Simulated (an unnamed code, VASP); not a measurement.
# How long does HSE06 take for BP?

The system is a periodic cell of composition BP. A run at the HSE06 level (4 atoms, 6×5×6 k mesh) took 39 min in VASP, with 4 MPI ranks on an AMD EPYC 9R45 (Zen 5).

Cell: 4 atoms, edges of 3.205, 4.532 and 3.233 Å, angles of 90°, 11.74 Å³ per atom. Single points with forces, stress and bands on a path, run with VASP 6.6.1. Settings: plane waves to 520 eV with PAW (B, P); no spin polarisation. Hardware for each run: 4 MPI ranks on an AMD EPYC 9R45 (Zen 5).
- HSE06 (6×5×6 mesh): 39 min; gap 1.91 eV, pressure −2.9 GPa, largest force 0.064 eV/Å
- PBE0 (6×4×6 mesh): 30 min; gap 2.61 eV, pressure −3.0 GPa, largest force 0.065 eV/Å

No cost ratio is given, since the runs differ in settings. The times of HSE06 and PBE0 include a first step with PBE, which took 4.4 s and 4.4 s.

Starting cell: 4 atoms, space group P1, edges of 3.460, 3.460 and 4.468 Å, angles of 106.6°, 106.6° and 101.1°, 11.73 Å³ per atom. Relaxation of cell and atoms, run with the unnamed code. Settings: plane waves to 420 eV with PAW; a 6×6×4 k mesh; no spin polarisation; PBE. Result: relaxed volume 12.42 Å³/atom, gap 0.23 eV.

Each step of the HSE06 run was launched with `mpirun -np 4 vasp_std > vasp.out`.

Times are wall-clock times, each measured once on a shared host, where other jobs can slow it. The unnamed code was a development build of December 2026. Gaps are read on the k mesh, which can miss the band edges. Results belong to these settings; their convergence is not shown here.
